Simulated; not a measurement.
# The cost of calculations on C3H11FGeSi

C3H11FGeSi (SMILES C[CH]([SiH3])[GeH]([CH3])[F]) has 17 atoms, and is taken here as neutral and with spin multiplicity 1. A run at the CCSD(T)/def2-SVP level (161 basis functions) needed 52 s, on 4 threads of an Arm Neoverse V1. Every run below took under a minute.

Neighbour distances include: Ge–F 1.76 Å, Ge–C 1.94 to 1.95 Å, Si–C 1.89 Å, C–C 1.53 Å. Single points, computed with an electronic-structure code. Each one ran with 4 threads of an Arm Neoverse V1.

| Method | Basis | Energy (hartree) | Correlation energy (hartree) | Wall time | Notes |
| --- | --- | --- | --- | --- | --- |
| MP2 | def2-TZVPP (368 functions) | −2585.07036 | −1.17254 | 12 s | 18 frozen orbitals |
| CCSD(T) | def2-SVP (161 functions) | −2584.32111 | −1.04942 | 52 s | 18 frozen orbitals |

No cost ratio is given, since the runs differ in settings.

Another geometry was used too. Neighbour distances include: Ge–F 1.78 Å, Ge–C 1.98 to 1.99 Å, Si–C 1.90 Å, C–C 1.53 Å. Single point, run with an electronic-structure code. Settings: def2-SVP (161 functions); no search from other starts. r²SCAN-D4 took 2.5 s on 4 threads of an Arm Neoverse V1. Result: energy −2586.64918 hartree.

The CCSD(T)/def2-SVP run was launched with `dft run input.yaml --threads 4 --pin off --max-ram 7830MiB --events-out events.jsonl --progress --plain --runs-dir runs`.

Each time is the wall time of a single run on a shared host, where other jobs can slow it. The program was a development build of December 2026, and later builds may differ in speed. Unless noted, its times include a search for a lower state from other starts. Results belong to these settings; their convergence is not shown here.
